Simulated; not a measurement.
# GdSe: results and run times by method

The system is a crystal of composition GdSe. A run at the HSE06 level (2 atoms, 6×6×6 k mesh) took 96 s, on 2 threads of an Arm Neoverse V2, building on an earlier run. Every run below took under five minutes.

Cell: 2 atoms, space group P-6m2, edges of 3.919, 3.919 and 3.856 Å, angles of 90°, 90° and 120°, 25.65 Å³ per atom. Single points with forces, stress and populations, computed with an electronic-structure code. Settings: plane waves to 420 eV with PAW. Each one ran with 2 threads of an Arm Neoverse V2.

| Method | k mesh | Gap (eV) | Pressure (GPa) | Net moment (μB) | Wall time | Notes |
| --- | --- | --- | --- | --- | --- | --- |
| PBE+U | 8×8×8 | none | 3.8 | – | 12 s | U = 6 eV on Gd; no spin polarisation |
| HSE06 | 6×6×6 | none | −1.2 | 7.95 | 96 s | spin-polarised; started from an earlier run; also fields on a grid |

No cost ratio is given, since the runs differ in settings.

The HSE06 run was launched with `dft run input.yaml --threads 2 --pin off --max-ram 2662MiB --backend cpu --events-out ev --progress --plain --runs-dir out`.

Times are wall-clock times, each measured once on a host shared with other jobs, which makes it rough. The program was a development build of December 2026, and later builds may differ in speed. With spin, its times can include a search for a lower state. The results hold for the settings shown, and need not be converged.
